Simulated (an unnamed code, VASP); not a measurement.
# Timings for YbIr: PBE and r²SCAN

The system is a crystal of composition YbIr. A run at the r²SCAN level (2 atoms, 8×8×8 k mesh) needed 6.4 min in VASP, with 1 MPI rank on an Intel Xeon Platinum 8481C (Sapphire Rapids).

Starting cell: 2 atoms, space group Fm-3m, edges of 4.015 Å, angles of 60°, 22.89 Å³ per atom. Relaxation of cell and atoms, computed with the unnamed code. Settings: plane waves to 420 eV with PAW; a 6×6×6 k mesh; no spin polarisation; PBE. Result: relaxed volume 22.29 Å³/atom, no gap.

Another cell: 2 atoms, space group Fm-3m, edges of 3.529 Å, angles of 60°, 15.54 Å³ per atom. Single point, computed with VASP 6.6.1. Settings: plane waves to 800 eV with PAW (Ir, Yb); an 8×8×8 k mesh; no spin polarisation. r²SCAN took 6.4 min with 1 MPI rank on an Intel Xeon Platinum 8481C (Sapphire Rapids). Result: no gap, pressure 67.1 GPa.

The time of r²SCAN includes a first step with PBE, which took 1.9 min.

Each step of the r²SCAN run was launched with `mpirun -np 1 vasp_std > vasp.out`.

Each time is the wall time of a single run on a host shared with other jobs, which makes it rough. The results hold for the settings shown, and need not be converged.
